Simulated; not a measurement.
# What HF and r²SCAN cost for LiSiSF

LiSiSF (SMILES [F][Li]1[Si][S]1) has 4 atoms, and is taken here as neutral and with spin multiplicity 3, which need not be its ground state. A run at the r²SCAN-D4/def2-SVP level (59 basis functions) needed 15 s, on 1 thread of an Intel Xeon at 2.5 GHz (Skylake/Cascade Lake). Every run below took under a minute.

Neighbour distances: Si–S 2.13 Å, Li–S 2.51 Å, Li–Si 2.60 Å, Li–F 1.56 Å. Single points, run with an electronic-structure code. Settings: unrestricted. Hardware for each run: 1 thread of an Intel Xeon at 2.5 GHz (Skylake/Cascade Lake).

| Method | Basis | Energy (hartree) | Wall time | Notes |
| --- | --- | --- | --- | --- |
| r²SCAN-D4 | def2-SVP (59 functions) | −794.61426 | 15 s | no search from other starts |
| HF | STO-3G (28 functions) | −784.12669 | 24 s |  |

No ratio is drawn from the two times, since the runs differ in settings. A busy host probably lengthened the runs of r²SCAN-D4/def2-SVP and HF/STO-3G.

The r²SCAN-D4/def2-SVP run was launched with `dft run input.yaml --threads 1 --pin off --max-ram 2610MiB --events-out events.jsonl --progress --plain --runs-dir runs`.

Each time is the wall time of a single run on a host shared with other jobs, which makes it rough. The times of the program are those of a development build of December 2026. Unless noted, its times include a search for a lower state from other starts. Results belong to these settings; their convergence is not shown here.
